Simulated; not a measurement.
# How long does RPA@PBE take for NiAs2H8?

NiAs2H8 has 11 atoms, and is taken here as neutral and with spin multiplicity 3, which need not be its ground state. A run at the RPA@PBE/def2-TZVP level (189 basis functions) took 16 s, on 4 threads of an Arm Neoverse V1, building on an earlier run. Every run below took under a minute.

Neighbour distances: Ni–As 2.52 Å, As–H 1.51 to 1.53 Å, Ni–H 1.59 Å. Single points, computed with an electronic-structure code. Settings: def2-TZVP (189 functions); unrestricted; no search from other starts; started from an earlier run. Each one ran with 4 threads of an Arm Neoverse V1.

| Method | Energy (hartree) | Correlation energy (hartree) | Wall time | Notes |
| --- | --- | --- | --- | --- |
| BLYP-D4 | −5984.98959 | – | 15 s |  |
| PBE-D4 | −5983.89017 | – | 15 s |  |
| r²SCAN-D4 | −5984.78270 | – | 29 s |  |
| HF | −5979.81659 | – | 12 s |  |
| CAM-B3LYP-D4 | −5985.14357 | – | 19 s |  |
| PBE0-D4 | −5984.02171 | – | 17 s |  |
| r²SCANh-D4 | −5984.74876 | – | 23 s |  |
| MP2 | −5980.95915 | −1.14256 | 12 s | 23 frozen orbitals |
| RPA@PBE | −5981.45996 | −1.81298 | 16 s | 23 frozen orbitals |

No ratio to PBE-D4 is drawn for the higher levels, because of a start from an earlier run.

The RPA@PBE run was launched with `dft run in.yaml --threads 4 --pin off --events-out ev --progress --plain --max-ram 3916MiB`.

Times are wall-clock times, each measured once on a shared host, where other jobs can slow it. The program was a development build of December 2026, and later builds may differ in speed. The results hold for the settings shown, and need not be converged.
